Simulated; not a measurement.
# C6H16GeO2: results and run times by method

C6H16GeO2 has 25 atoms, and is taken here as neutral and with spin multiplicity 1. A run at the CCSD(T)/def2-TZVP level (392 basis functions) finished in 35 s, on one NVIDIA H100 GPU and 2 threads of an AMD EPYC 7R13 (Zen 3), building on an earlier run. Every run below took under a minute.

Neighbour distances include: Ge–O 1.80 Å, C–O 1.44 Å, C–C 1.53 Å, Ge–H 1.55 Å. Single points, computed with an electronic-structure code. Settings: no search from other starts. Each one ran with one NVIDIA H100 GPU and 2 threads of an AMD EPYC 7R13 (Zen 3).

| Method | Basis | Energy (hartree) | Correlation energy (hartree) | HOMO–LUMO gap (eV) | Dipole (D) | Wall time | Notes |
| --- | --- | --- | --- | --- | --- | --- | --- |
| PBE-D4 | def2-TZVP (392 functions) | −2465.11250 | – | 5.89 | 0.06 | 4.8 s | started from an earlier run; also forces |
| r²SCAN-D4 | def2-TZVP (392 functions) | −2465.68298 | – | 6.58 | – | 5.0 s | started from an earlier run |
| HF | def2-TZVP (392 functions) | −2461.80254 | – | 15.19 | – | 4.4 s | started from an earlier run |
| CAM-B3LYP-D4 | def2-TZVP (392 functions) | −2465.86201 | – | 10.74 | – | 6.0 s | started from an earlier run |
| PBE0-D3(BJ)-ATM | cc-pVDZ (219 functions) | −2465.03353 | – | – | 0.14 | 2.4 s | density fitting; also forces |
| r²SCANh-D4 | def2-TZVP (392 functions) | −2465.65717 | – | 7.48 | – | 6.5 s | started from an earlier run |
| RPA@PBE | def2-TZVP (392 functions) | −2464.51609 | −2.83264 | – | – | 6.0 s | 17 frozen orbitals; started from an earlier run |
| CCSD(T) | def2-TZVP (392 functions) | −2463.69913 | −1.89656 | – | – | 35 s | 17 frozen orbitals; started from an earlier run |

No ratio to PBE-D4/def2-TZVP is drawn for the higher levels, since the runs differ in settings. A busy host probably lengthened the run of HF/def2-TZVP.

The CCSD(T)/def2-TZVP run was launched with `dft run in.yaml --threads 2 --pin off --events-out ev --progress --plain --max-ram 22528MiB --backend cuda --devices 0, --max-vram 18GiB`.

Each time is the wall time of a single run on a shared host, where other jobs can slow it. Other jobs may have used the GPU too. The times of the program are those of a development build of December 2026. The results hold for the settings shown, and need not be converged.
